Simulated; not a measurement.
# The cost of calculations on CH4AlClGa

CH4AlClGa has 8 atoms, and is taken here with a charge of +1 and with spin multiplicity 3, which need not be its ground state. A run at the PBE0/def2-TZVPD level (216 basis functions) finished in 35 s, on 2 threads of an Arm Neoverse V2. Every run below took under a minute.

Neighbour distances include: Ga–Cl 2.50 Å, Ga–Al 2.97 Å, Ga–C 1.95 Å, Al–Cl 2.24 Å. Single point, run with an electronic-structure code. Settings: def2-TZVPD (216 functions); unrestricted. PBE0 took 35 s on 2 threads of an Arm Neoverse V2. Result: energy −2667.08451 hartree.

Another geometry was used too. Neighbour distances include: Ga–Cl 2.44 Å, Ga–Al 2.95 Å, Ga–C 2.09 Å, Al–Cl 2.12 Å. Single point, run with an electronic-structure code. Settings: def2-SVP (102 functions); unrestricted; no search from other starts. r²SCAN-D4 took 6.0 s on 2 threads of an Arm Neoverse V2. Result: energy −2667.04442 hartree.

The PBE0/def2-TZVPD run was launched with `dft run input.yaml --threads 2 --pin off --max-ram 4350MiB --events-out events.jsonl --progress --plain --runs-dir runs`.

Each time is the wall time of a single run on a host shared with other jobs, which makes it rough. The times of the program are those of a development build of December 2026. Unless noted, its times include a search for a lower state from other starts. Results belong to these settings; their convergence is not shown here.
